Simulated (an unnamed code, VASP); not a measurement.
# The cost of calculations on NaYS2

The system is a crystal of composition NaYS2. A run at the G₀W₀@PBE level (4 atoms, 4×4×4 k mesh) needed 23 s in the unnamed code, on one NVIDIA H100 GPU and 2 threads of an AMD EPYC 7R13 (Zen 3).

Cell: 4 atoms, space group R-3m, edges of 7.006 Å, angles of 32.8°, 22.49 Å³ per atom. Single points, computed with the unnamed code. Settings: no spin polarisation.

| Method | Basis | k mesh | Gap (eV) | Pressure (GPa) | Largest force (eV/Å) | Wall time | Hardware | Notes |
| --- | --- | --- | --- | --- | --- | --- | --- | --- |
| PBE | PAW, 420 eV | 3×3×3 | 2.52 | 1.3 | 0.016 | 2.0 s | 1 thread, Arm Neoverse N1 | also forces and stress |
| r²SCAN | PAW, 500 eV | 8×8×8 | 2.70 | 0.6 | 0.079 | 27 s | 2 threads, Intel Xeon at 2.5 GHz (Skylake/Cascade Lake) | also forces, stress and bands on a path |
| HSE06 | PAW, 420 eV | 6×6×6 | 3.25 | 0.4 | 0.013 | 60 s | 1 × NVIDIA H100 + 2 threads, AMD EPYC 7R13 (Zen 3) | also forces, stress and bands on a path |
| PBE0 | PAW, 420 eV | 6×6×6 | 3.95 | 0.4 | 0.012 | 47 s | 1 × NVIDIA H100 + 2 threads, AMD EPYC 7R13 (Zen 3) | also forces, stress, bands on a path and fields on a grid |
| G₀W₀@HSE06 | PAW, 420 eV | 4×4×4 | 4.07 | – | – | 28 s | 1 × NVIDIA H100 + 2 threads, AMD EPYC 7R13 (Zen 3) | 268 empty bands; screening to 120 eV; contour deformation |
| G₀W₀@PBE | PAW, 420 eV | 4×4×4 | 3.71 | – | – | 23 s | 1 × NVIDIA H100 + 2 threads, AMD EPYC 7R13 (Zen 3) | 666 empty bands; screening to 220 eV; contour deformation |
| G₀W₀@PBEsol | PAW, 420 eV | 4×4×4 | 3.69 | – | – | 23 s | 1 × NVIDIA H100 + 2 threads, AMD EPYC 7R13 (Zen 3) | 666 empty bands; screening to 220 eV; contour deformation |

No ratio to PBE is drawn for the higher levels, since the runs differ in hardware and settings. The 4.07 eV of G₀W₀@HSE06 is a quasiparticle gap; its starting point has 3.25 eV.

The cell is the same as above. Single points, computed with VASP 6.6.1. Settings: no spin polarisation.

| Method | Basis | k mesh | Gap (eV) | Pressure (GPa) | Largest force (eV/Å) | Hardware | Notes |
| --- | --- | --- | --- | --- | --- | --- | --- |
| PBE | PAW (Na_pv, S, Y_sv), 500 eV | 3×3×3 | 2.52 | 1.3 | 0.012 | 1 MPI rank, Intel Xeon 6975P-C (Granite Rapids) | also forces and stress |
| HSE06 | PAW (Na_pv, S, Y_sv), 400 eV | 4×4×4 | 3.25 | 0.3 | 0.029 | 1 MPI rank, Intel Xeon Platinum 8559C (Emerald Rapids) | also forces and stress |
| G₀W₀@PBE | PAW (Na_sv_GW, S_GW, Y_sv_GW), 450 eV | 4×4×4 | 3.82 | – | – | 1 MPI rank, Intel Xeon 6975P-C (Granite Rapids) | 468 bands; screening to 170 eV; PRECFOCK = Fast |

The 3.82 eV of G₀W₀@PBE is a quasiparticle gap; its starting point has 2.27 eV.

Starting cell: 4 atoms, space group R-3m, edges of 7.066 Å, angles of 32.8°, 22.97 Å³ per atom. Relaxations of cell and atoms, computed with the unnamed code. Settings: an 8×8×8 k mesh; no spin polarisation. Hardware for each run: 2 threads of an Arm Neoverse V1.

| Method | Basis | Relaxed volume (Å³/atom) | Gap (eV) | Wall time | Notes |
| --- | --- | --- | --- | --- | --- |
| PBEsol | PAW, 420 eV | 22.09 | 2.14 | 20 s |  |
| r²SCAN | PAW, 500 eV | 22.65 | 2.71 | 43 s | also fields on a grid |

No cost ratio is given, since the runs differ in settings.

Starting cell: 4 atoms, space group R-3m, edges of 6.966 Å, angles of 32.8°, 22.09 Å³ per atom. Relaxation of cell and atoms, computed with the unnamed code. Settings: plane waves to 420 eV with PAW; a 6×6×6 k mesh; no spin polarisation. HSE06 took 9.2 min on 2 threads of an Intel Xeon Platinum 8488C (Sapphire Rapids). Result: relaxed volume 22.68 Å³/atom, gap 3.28 eV.

The HSE06 (unnamed code, relaxation) run was launched with `dft run input.yaml --threads 2 --pin off --max-ram 5120MiB --backend cpu --events-out ev --progress --plain --runs-dir out`.

Times are wall-clock times, each measured once on a host shared with other jobs, which makes it rough. Other jobs may have used the GPU too. The times of the unnamed code are those of a development build of December 2026. Gaps are read on the k mesh, which can miss the band edges. The results hold for the settings shown, and need not be converged.
